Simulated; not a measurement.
What PBE and r²SCAN cost for Be2BH3O5

The system is a periodic cell of composition Be2BH3O5. A run at the r²SCAN level (22 atoms, 6×6×3 k mesh) finished in 1.8 min, on 1 thread of an Arm Neoverse V2.

Cell: 22 atoms, space group Cc, edges of 4.461, 4.461 and 10.807 Å, angles of 91.8°, 91.8° and 59.5°, 8.42 Å³ per atom. Single points with forces, stress, populations and field gradients, run with an electronic-structure code. Settings: a 6×6×3 k mesh; no spin polarisation. Each run used 1 thread of an Arm Neoverse V2.

Method  Basis        Gap (eV)  Pressure (GPa)  Largest force (eV/Å)  Wall time  Notes
PBE     PAW, 420 eV  5.67      0.2             0.167                 55 s
r²SCAN  PAW, 500 eV  6.09      −3.8            0.509                 1.8 min    also fields on a grid

No ratio is drawn from the two times, since the runs differ in settings.

The r²SCAN run was launched with:
    dft run input.yaml --threads 1 --pin off --max-ram 2560MiB --backend cpu --events-out ev --progress --plain --runs-dir out

Each time is the wall time of a single run on a host shared with other jobs, which makes it rough. The program was a development build of December 2026, and later builds may differ in speed. Gaps are read on the k mesh, which can miss the band edges. The results hold for the settings shown, and need not be converged.
